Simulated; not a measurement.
# How long does r²SCAN take for SnSi2H5OF?

SnSi2H5OF (SMILES F[Si](=[SnH2])O[SiH3]) has 10 atoms, and is taken here as neutral and with spin multiplicity 1. A run at the r²SCAN-D4/def2-SVP level (115 basis functions) finished in 2.4 s, on 2 threads of an Intel Xeon Platinum 8259CL (Cascade Lake).

Neighbour distances include: Sn–Si 2.56 Å, Si–F 1.61 Å, Si–O 1.59 to 1.64 Å, Sn–H 1.78 to 1.81 Å. Single points, computed with an electronic-structure code. Hardware for each run: 2 threads of an Intel Xeon Platinum 8259CL (Cascade Lake).
- r²SCAN-D4 (def2-SVP, 115 functions; no search from other starts; core potential): 2.4 s; energy −971.05789 hartree, HOMO–LUMO gap 2.98 eV
- HF (STO-3G, 60 functions): 0.83 s; energy −6709.28220 hartree

No ratio is drawn from the two times, since the runs differ in settings.

The r²SCAN-D4/def2-SVP run was launched with `dft run input.yaml --threads 2 --pin off --max-ram 4350MiB --events-out events.jsonl --progress --plain --runs-dir runs`.

Times are wall-clock times, each measured once on a host shared with other jobs, which makes it rough. The times of the program are those of a development build of December 2026. Unless noted, its times include a search for a lower state from other starts. Results belong to these settings; their convergence is not shown here.
